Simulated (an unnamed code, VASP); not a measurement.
# What r²SCAN cost for Sc3BP4

The system is a periodic cell of composition Sc3BP4. A run at the r²SCAN level (8 atoms, 8×6×6 k mesh) finished in 2.5 min in the unnamed code, on 1 thread of an AMD EPYC 7B13 (Zen 3).

Starting cell: 8 atoms, space group P1, edges of 3.765, 6.363 and 6.630 Å, angles of 70.3°, 78.9° and 77.4°, 18.09 Å³ per atom. Relaxation of cell and atoms, computed with VASP 6.6.1. Settings: plane waves to 500 eV with PAW (B, P, Sc_sv); an 8×6×6 k mesh; no spin polarisation; PBE. Result: relaxed volume 18.11 Å³/atom, no gap.

Another cell: 8 atoms, space group P1, edges of 3.763, 6.357 and 6.645 Å, angles of 70.2°, 78.9° and 77.4°, 18.09 Å³ per atom. Single point with forces and stress, computed with the unnamed code. Settings: plane waves to 500 eV with PAW; an 8×6×6 k mesh; no spin polarisation. r²SCAN took 2.5 min on 1 thread of an AMD EPYC 7B13 (Zen 3). Result: no gap, pressure 0.0 GPa, largest force 0.150 eV/Å.

The r²SCAN run was launched with `dft run input.yaml --threads 1 --pin off --max-ram 2560MiB --backend cpu --events-out ev --progress --plain --runs-dir out`.

Times are wall-clock times, each measured once on a shared host, where other jobs can slow it. The unnamed code was a development build of December 2026, and later builds may differ in speed. Results belong to these settings; their convergence is not shown here.
